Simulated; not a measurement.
# C5H4BFO at 2 levels of theory: results, times and hardware

C5H4BFO (SMILES O=CC1=CC(F)=CB1) has 12 atoms, and is taken here as neutral and with spin multiplicity 1. A run at the r²SCAN-D4/def2-SVP level (132 basis functions) finished in 1.6 s, on 2 threads of an Intel Xeon 6975P-C (Granite Rapids). Every run below took under ten seconds.

Neighbour distances include: C–F 1.33 Å, C–O 1.21 Å, C–C 1.34 to 1.47 Å, B–C 1.56 to 1.60 Å. Single points, run with an electronic-structure code. Each one ran with 2 threads of an Intel Xeon 6975P-C (Granite Rapids).

| Method | Basis | Energy (hartree) | HOMO–LUMO gap (eV) | Wall time | Notes |
| --- | --- | --- | --- | --- | --- |
| r²SCAN-D4 | def2-SVP (132 functions) | −392.27588 | 1.49 | 1.6 s | no search from other starts |
| HF | STO-3G (44 functions) | −385.51012 | – | 0.24 s |  |

No ratio is drawn from the two times, since the runs differ in settings.

The r²SCAN-D4/def2-SVP run was launched with `dft run input.yaml --threads 2 --pin off --max-ram 5220MiB --events-out events.jsonl --progress --plain --runs-dir runs`.

Each time is the wall time of a single run on a shared host, where other jobs can slow it. The program was a development build of December 2026, and later builds may differ in speed. Unless noted, its times include a search for a lower state from other starts. Results belong to these settings; their convergence is not shown here.
